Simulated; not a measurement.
WHSO2Cl: results and run times by method

WHSO2Cl (SMILES [O]=[W]([OH])(=[S])[Cl]) has 6 atoms, and is taken here as neutral and with spin multiplicity 1. A run at the CCSD(T)/def2-TZVPP level (216 basis functions) finished in 86 s, on 4 threads of an Intel Xeon Platinum 8488C (Sapphire Rapids). Every run below took under five minutes.

Neighbour distances: W–Cl 2.26 Å, W–S 2.13 Å, W–O 1.69 to 1.87 Å, O–H 0.96 Å. Single points, run with an electronic-structure code. Settings: core potential. Hardware for each run: 4 threads of an Intel Xeon Platinum 8488C (Sapphire Rapids).

Method        Basis                       Energy (hartree)  Correlation energy (hartree)  HOMO–LUMO gap (eV)  Dipole (D)  Wall time  Notes
LDA           def2-TZVPP (216 functions)  −1072.85819       –                             3.28                –           0.90 s
BLYP-D4       def2-TZVPP (216 functions)  −1076.85923       –                             3.27                –           1.5 s
B97M-V        def2-TZVPP (216 functions)  −1076.59598       –                             3.76                –           4.4 s
r²SCAN-D4     def2-TZVPP (216 functions)  −1076.78222       –                             3.64                2.92        3.1 s      also forces
CAM-B3LYP-D4  def2-TZVPP (216 functions)  −1076.77943       –                             7.54                –           2.4 s
HSE06-D4      def2-TZVPP (216 functions)  −1076.37893       –                             4.46                –           2.4 s
PBE0-D4       def2-TZVPP (216 functions)  −1076.40054       –                             5.23                –           2.0 s
B2PLYP        def2-TZVPP (216 functions)  −1076.40398       –                             –                   –           3.7 s      12 frozen orbitals
MP2           def2-QZVPP (365 functions)  −1075.51973       −1.49339                      –                   –           9.5 s      12 frozen orbitals
RPA@PBE       def2-TZVPP (216 functions)  −1075.87150       −1.96414                      –                   –           3.3 s      12 frozen orbitals
CCSD(T)       def2-TZVPP (216 functions)  −1075.38814       −1.39369                      –                   –           86 s       12 frozen orbitals

With matching settings and hardware, B2PLYP/def2-TZVPP took about 2.5 times as long as BLYP-D4/def2-TZVPP, RPA@PBE/def2-TZVPP about 2.2 times and CCSD(T)/def2-TZVPP about 57 times. No ratio to BLYP-D4/def2-TZVPP is drawn for r²SCAN-D4/def2-TZVPP or MP2/def2-QZVPP, since the runs differ in settings.

The CCSD(T)/def2-TZVPP run was launched with:
    dft run in.yaml --threads 4 --pin off --events-out ev --progress --plain --max-ram 10444MiB

Times are wall-clock times, each measured once on a host shared with other jobs, which makes it rough. The times of the program are those of a development build of December 2026. Unless noted, its times include a search for a lower state from other starts. The results hold for the settings shown, and need not be converged.
